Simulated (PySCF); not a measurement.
Timings for C5HClF4: OPBE and PBE0

C5HClF4 (SMILES FC1=C(C(F)(F)F)C1=CCl) has 11 atoms, and is taken here as neutral and with spin multiplicity 1. A TDDFT calculation at the PBE0/def2-SVPD level (227 basis functions) needed 57 s in PySCF, on 1 thread of an Intel Xeon Platinum 8259CL (Cascade Lake). Every run below took under a minute.

Neighbour distances: C–Cl 1.73 Å, C–F 1.29 to 1.34 Å, C–C 1.31 to 1.49 Å, C–H 1.08 Å. TDDFT calculations with polarisability, run with PySCF 2.14.0 (with in-house routines). Settings: density fitting. Each one ran with 1 thread of an Intel Xeon Platinum 8259CL (Cascade Lake).

Method  Basis                      Lowest singlet excitation (eV)  HOMO–LUMO gap (eV)  Wall time  Notes
OPBE    pcSseg-0 (96 functions)    3.76                            3.21                18 s       3 singlets and 5 triplets; Tamm–Dancoff
PBE0    def2-SVPD (227 functions)  4.22                            5.21                57 s       6 singlets and 2 triplets; also fields on a grid

No cost ratio is given, since the runs differ in settings.

Times are wall-clock times, each measured once on a shared host, where other jobs can slow it. The results hold for the settings shown, and need not be converged.
